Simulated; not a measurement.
# Al2NHF2 at 2 levels of theory: results, times and hardware

Al2NHF2 (SMILES [F][Al]([F])[N-][AlH+]) has 6 atoms, and is taken here as neutral and with spin multiplicity 1. A run at the CCSD(T)/def2-SVP level (83 basis functions) finished in 9.0 s, on 1 thread of an Arm Neoverse N1. Every run below took under ten seconds.

Neighbour distances: Al–F 1.66 Å, Al–N 1.65 to 1.74 Å, Al–H 1.56 Å. Single points, computed with an electronic-structure code. Each run used 1 thread of an Arm Neoverse N1.
- MP2 (def2-TZVPP, 191 functions; 13 frozen orbitals): 8.7 s; energy −738.88818 hartree, correlation energy −0.84921 hartree
- CCSD(T) (def2-SVP, 83 functions; 13 frozen orbitals): 9.0 s; energy −738.22100 hartree, correlation energy −0.68057 hartree

No cost ratio is given, since the runs differ in settings.

The CCSD(T)/def2-SVP run was launched with `dft run input.yaml --threads 1 --pin off --max-ram 2610MiB --events-out events.jsonl --progress --plain --runs-dir runs`.

Each time is the wall time of a single run on a host shared with other jobs, which makes it rough. The program was a development build of December 2026, and later builds may differ in speed. Unless noted, its times include a search for a lower state from other starts. Results belong to these settings; their convergence is not shown here.
